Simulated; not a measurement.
# Timings for Ge3H4O8: PBE and PBE0

Ge3H4O8 has 15 atoms, and is taken here with a charge of +1 and with spin multiplicity 2. A run at the PBE0-D4/def2-SVP level (228 basis functions) took 39 s, on 4 threads of an Intel Xeon at 2.5 GHz, building on an earlier run.

Neighbour distances include: Ge–Ge 2.58 to 2.99 Å, Ge–O 1.75 to 1.92 Å, O–O 1.34 to 1.38 Å, Ge–H 1.53 Å. Single points, run with an electronic-structure code. Settings: def2-SVP (228 functions); unrestricted; no search from other starts; started from an earlier run. Hardware for each run: 4 threads of an Intel Xeon at 2.5 GHz.
- PBE-D4: 20 s; energy −6832.16685 hartree
- PBE0-D4: 39 s; energy −6832.26444 hartree

No cost ratio is given, because of a start from an earlier run.

The PBE0-D4 run was launched with `dft run in.yaml --threads 4 --pin off --events-out ev --progress --plain --max-ram 6963MiB`.

Each time is the wall time of a single run on a shared host, where other jobs can slow it. The times of the program are those of a development build of December 2026. The results hold for the settings shown, and need not be converged.
